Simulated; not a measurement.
Timings for MgB32As32: PBEsol and HSE06

The system is a supercell of composition MgB32As32 with a charge of −1 per cell. A run at the HSE06 level (65 atoms, 1×1×1 shifted k mesh) needed 37 s, on one NVIDIA GB200 GPU and 8 threads of an Arm Neoverse V2.

Cell: 65 atoms, edges of 9.536 Å, angles of 90°, 13.34 Å³ per atom. Single point with forces, populations and analysis of states, computed with an electronic-structure code. Settings: plane waves to 420 eV with PAW; a 1×1×1 shifted k mesh; spin-polarised; symmetry off; total moment held. HSE06 took 37 s on one NVIDIA GB200 GPU and 8 threads of an Arm Neoverse V2. Result: largest force 0.160 eV/Å.

At one k point in this cell, the results of HSE06 may be off.

Starting cell: 65 atoms, edges of 9.536 Å, angles of 90°, 13.34 Å³ per atom. Its atoms' positions may differ from those above. Relaxation of the atoms, computed with an electronic-structure code. Further output: populations. Settings: plane waves to 420 eV with PAW; a 1×1×1 shifted k mesh; spin-polarised; symmetry off. PBEsol took 7.7 s on one NVIDIA GB200 GPU and 8 threads of an Arm Neoverse V2. Result: gap 0.13 eV, net moment 3.00 μB.

The HSE06 run was launched with:
    dft run in.yaml --threads 8 --pin off --max-ram 118750MiB --runs-dir r --events-out ev --progress --plain --backend cuda --devices 0, --max-vram 170GiB

Each time is the wall time of a single run on a shared host, where other jobs can slow it. Other jobs may have used the GPU too. The program was a development build of December 2026, and later builds may differ in speed. With spin, its times can include a search for a lower state. Gaps lie between the cell's highest filled and lowest empty level on the k mesh. Results belong to these settings; their convergence is not shown here.
